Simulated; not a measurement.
# The cost of calculations on WCl5

WCl5 has 6 atoms, and is taken here with a charge of −1 and with spin multiplicity 3, which need not be its ground state. A run at the PBE0-D4/def2-TZVPD level (273 basis functions) finished in 19 s, on 4 threads of an Arm Neoverse V2. Every run below took under five minutes.

Neighbour distances: W–Cl 2.26 to 2.34 Å. Single points, run with an electronic-structure code. Settings: def2-TZVPD (273 functions); unrestricted; no search from other starts; core potential. Each one ran with 4 threads of an Arm Neoverse V2.

| Method | Energy (hartree) | Wall time | Notes |
| --- | --- | --- | --- |
| PBE-D4 | −2367.63379 | 7.5 s | started from an earlier run |
| BHLYP-D4 | −2368.40019 | 66 s | started from an earlier run |
| PBE0-D4 | −2367.76422 | 19 s |  |

No ratio to PBE-D4 is drawn for BHLYP-D4 or PBE0-D4, because of different settings or a start from an earlier run.

The PBE0-D4 run was launched with `dft run in.yaml --threads 4 --pin off --events-out ev --progress --plain --max-ram 4787MiB`.

Each time is the wall time of a single run on a host shared with other jobs, which makes it rough. The times of the program are those of a development build of December 2026. Results belong to these settings; their convergence is not shown here.
